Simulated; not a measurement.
MgBe: results and run times by method

MgBe has 2 atoms, and is taken here with a charge of +1 and with spin multiplicity 2. A run at the CCSD(T)/def2-QZVPP level (99 basis functions) needed 1.4 s, on 4 threads of an Arm Neoverse V2. Every run below took under ten seconds.

Neighbour distances: Mg–Be 2.63 Å. Single points, computed with an electronic-structure code. Settings: def2-QZVPP (99 functions); unrestricted.

Method   Energy (hartree)  Correlation energy (hartree)  Wall time  Hardware                    Notes
BLYP     −214.51297        –                             1.7 s      1 thread, Arm Neoverse V2
PBE      −214.35011        –                             1.7 s      1 thread, Arm Neoverse V2
B97M-V   −214.48029        –                             5.5 s      1 thread, Arm Neoverse V2
r²SCAN   −214.46685        –                             3.1 s      1 thread, Arm Neoverse V2
HF       −213.97760        –                             0.87 s     1 thread, Arm Neoverse V2
B3LYP    −214.53249        –                             1.9 s      1 thread, Arm Neoverse V2
PBE0     −214.37353        –                             1.8 s      1 thread, Arm Neoverse V2
ωB97M-V  −214.48298        –                             6.5 s      1 thread, Arm Neoverse V2
B2PLYP   −214.37335        –                             2.3 s      1 thread, Arm Neoverse V2   6 frozen orbitals
CCSD(T)  −214.02164        −0.04404                      1.4 s      4 threads, Arm Neoverse V2  6 frozen orbitals

No ratio to PBE is drawn for the higher levels, because of different hardware or searches for a lower state. ⟨S²⟩ of the unrestricted determinant reaches 0.96, against 0.75 for a pure spin state. The T1 diagnostic reaches 0.077, so coupled cluster is less dependable here than usual.

The CCSD(T) run was launched with:
    dft run in.yaml --threads 4 --pin off --events-out ev --progress --plain --max-ram 9574MiB

Times are wall-clock times, each measured once on a shared host, where other jobs can slow it. The program was a development build of December 2026, and later builds may differ in speed. Unless noted, its times include a search for a lower state from other starts. Results belong to these settings; their convergence is not shown here.
